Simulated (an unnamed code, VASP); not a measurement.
# Timings for Ga2AsN: PBE, HSE06 and more

The system is a crystal of composition Ga2AsN. A run at the HSE06 level (8 atoms, 6×6×4 k mesh) finished in 6.8 min in the unnamed code, on 8 threads of an AMD EPYC 7R43 (Zen 3).

Cell: 8 atoms, space group Cm, edges of 3.580, 6.159 and 6.262 Å, angles of 100.1°, 90° and 106.9°, 16.23 Å³ per atom. Single points with forces and stress, run with the unnamed code. Settings: no spin polarisation.
- PBEsol (plane waves to 420 eV with PAW (an earlier set); 6×6×4 mesh): 9.9 s on 3 threads of an Intel Xeon at 2.3 GHz; no gap, pressure 0.0 GPa, largest force 0.023 eV/Å
- r²SCAN (plane waves to 500 eV with PAW (an earlier set); 10×10×6 mesh): 37 s on 4 threads of an Intel Xeon 6975P-C (Granite Rapids); no gap, pressure 0.3 GPa, largest force 0.159 eV/Å
- HSE06 (plane waves to 420 eV with PAW (an earlier set); 6×6×4 mesh; also bands on a path and fields on a grid): 6.8 min on 8 threads of an AMD EPYC 7R43 (Zen 3); no gap, pressure 0.6 GPa, largest force 0.069 eV/Å

No ratio to PBEsol is drawn for r²SCAN or HSE06, since the runs differ in hardware and settings.

Starting cell: 8 atoms, space group Cm, edges of 3.590, 6.217 and 6.217 Å, angles of 99.6°, 90° and 106.8°, 16.35 Å³ per atom. Relaxations of cell and atoms, run with VASP 6.6.1. Settings: a 6×6×4 k mesh; no spin polarisation. Each run used 1 MPI rank on an Intel Xeon.
- PBE (plane waves to 600 eV with PAW (As, Ga_d, N)): relaxed volume 16.97 Å³/atom, no gap
- r²SCAN (plane waves to 660 eV with PAW (As, Ga_d, N)): relaxed volume 16.36 Å³/atom, no gap

The HSE06 run was launched with `dft run input.yaml --threads 8 --pin off --max-ram 22528MiB --backend cpu --events-out ev --progress --plain --runs-dir out`.

Each time is the wall time of a single run on a shared host, where other jobs can slow it. The unnamed code was a development build of December 2026, and later builds may differ in speed. The results hold for the settings shown, and need not be converged.
